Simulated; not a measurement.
# SnSiNH7F at 2 levels of theory: results, times and hardware

SnSiNH7F has 11 atoms, and is taken here with a charge of +1 and with spin multiplicity 1. A run at the r²SCAN-D4/def2-SVP level (107 basis functions) finished in 2.4 s, on 2 threads of an Arm Neoverse V1. Every run below took under ten seconds.

Neighbour distances include: Sn–N 2.61 Å, Si–F 1.63 Å, Si–N 1.78 Å, Sn–H 1.94 Å. No bond of normal length joins SnSiNH5F, H and H, which come within 0.87 Å. Single points, computed with an electronic-structure code. Each run used 2 threads of an Arm Neoverse V1.
- r²SCAN-D4 (def2-SVP, 107 functions; no search from other starts; core potential): 2.4 s; energy −662.12359 hartree
- HF (STO-3G, 53 functions): 0.50 s; energy −6404.53574 hartree

No cost ratio is given, since the runs differ in settings.

The r²SCAN-D4/def2-SVP run was launched with `dft run input.yaml --threads 2 --pin off --max-ram 4350MiB --events-out events.jsonl --progress --plain --runs-dir runs`.

Each time is the wall time of a single run on a shared host, where other jobs can slow it. The program was a development build of December 2026, and later builds may differ in speed. Unless noted, its times include a search for a lower state from other starts. The results hold for the settings shown, and need not be converged.
